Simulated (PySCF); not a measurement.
# Timings for C9H17B: ωB97X-D and PBE0

C9H17B (SMILES C=C1CCCC(B(C)C)C1) has 27 atoms, and is taken here as neutral and with spin multiplicity 1. An NMR calculation at the PBE0/pcSseg-1 level (255 basis functions) needed 2.0 min in PySCF, on 1 thread of an Arm Neoverse N1. Every run below took under five minutes.

Neighbour distances: C–C 1.34 to 1.55 Å, B–C 1.57 to 1.58 Å, C–H 1.09 to 1.11 Å. NMR calculations, run with PySCF 2.14.0 (with in-house routines). Settings: pcSseg-1 (255 functions); density fitting. Each one ran with 1 thread of an Arm Neoverse N1.
- PBE0 (also field gradients): 2.0 min; mean C shielding 131.1 ppm, mean H shielding 29.53 ppm, HOMO–LUMO gap 6.60 eV
- ωB97X-D: 2.4 min; mean C shielding 131.8 ppm, mean H shielding 29.70 ppm, HOMO–LUMO gap 10.33 eV

No cost ratio is given, since the runs differ in settings.

Times are wall-clock times, each measured once on a host shared with other jobs, which makes it rough. Results belong to these settings; their convergence is not shown here.
